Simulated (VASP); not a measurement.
# What LDA and r²SCAN cost for NiTlF3

The system is a crystal of composition NiTlF3. A relaxation of cell and atoms at the r²SCAN-D4 level (5 atoms, 5×5×5 k mesh) needed 8.5 min in VASP, with 1 MPI rank on an Intel Xeon.

Starting cell: 5 atoms, space group Pm-3m, edges of 4.087 Å, angles of 90°, 13.66 Å³ per atom. Relaxations of cell and atoms, run with VASP 6.6.1. Further output: populations. Settings: spin-polarised.
- LDA (plane waves to 600 eV with PAW (F, Ni, Tl_d); 5×5×5 mesh): 2.1 min with 1 MPI rank on an Intel Xeon; relaxed volume 12.52 Å³/atom, no gap, net moment 1.18 μB
- PBEsol (plane waves to 600 eV with PAW (F, Ni, Tl_d); 10×10×10 mesh): 8.6 min with 1 MPI rank on an AMD EPYC (Zen 5); relaxed volume 13.45 Å³/atom, gap 0.35 eV, net moment 2.00 μB
- r²SCAN-D4 (plane waves to 660 eV with PAW (F, Ni, Tl_d); 5×5×5 mesh): 8.5 min with 1 MPI rank on an Intel Xeon; relaxed volume 13.95 Å³/atom, gap 2.20 eV, net moment 2.00 μB

No ratio to LDA is drawn for r²SCAN-D4, since the runs differ in settings. The time of r²SCAN-D4 includes a first relaxation with PBE, which took 68 s.

Each step of the r²SCAN-D4 run was launched with `mpirun -np 1 vasp_std > vasp.out`.

Times are wall-clock times, each measured once on a host shared with other jobs, which makes it rough. Gaps are read on the k mesh, which can miss the band edges. The results hold for the settings shown, and need not be converged.
